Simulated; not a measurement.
# What r²SCAN and CCSD(T) cost for ZnInSiH4

ZnInSiH4 (SMILES [SiH3][Zn][InH+]) has 7 atoms, and is taken here with a charge of +1 and with spin multiplicity 1. A run at the CCSD(T)/def2-TZVP level (159 basis functions) needed 28 s, on 2 threads of an Intel Xeon 6975P-C (Granite Rapids).

Neighbour distances: Zn–In 2.73 Å, Zn–Si 2.39 Å, In–H 1.73 Å, Si–H 1.49 Å. Single points, computed with an electronic-structure code. Settings: core potential. Each run used 2 threads of an Intel Xeon 6975P-C (Granite Rapids).
- PBE0 (def2-TZVPD, 186 functions; also forces): 5.1 s; energy −2260.81091 hartree, HOMO–LUMO gap 4.20 eV
- CCSD(T) (def2-TZVP, 159 functions; 14 frozen orbitals): 28 s; energy −2259.07443 hartree, correlation energy −1.01241 hartree

No ratio is drawn from the two times, since the runs differ in settings.

Another geometry was used too. Neighbour distances: Zn–In 3.28 Å, Zn–Si 2.51 Å, In–H 1.89 Å, Si–H 1.46 Å. Single point, computed with an electronic-structure code. Settings: def2-SVP (95 functions); no search from other starts; core potential. r²SCAN-D4 took 0.87 s on 2 threads of an Intel Xeon 6975P-C (Granite Rapids). Result: energy −2260.82451 hartree, HOMO–LUMO gap 3.12 eV.

The CCSD(T)/def2-TZVP run was launched with `dft run input.yaml --threads 2 --pin off --max-ram 4350MiB --events-out events.jsonl --progress --plain --runs-dir runs`.

Times are wall-clock times, each measured once on a shared host, where other jobs can slow it. The program was a development build of December 2026, and later builds may differ in speed. Unless noted, its times include a search for a lower state from other starts. The results hold for the settings shown, and need not be converged.
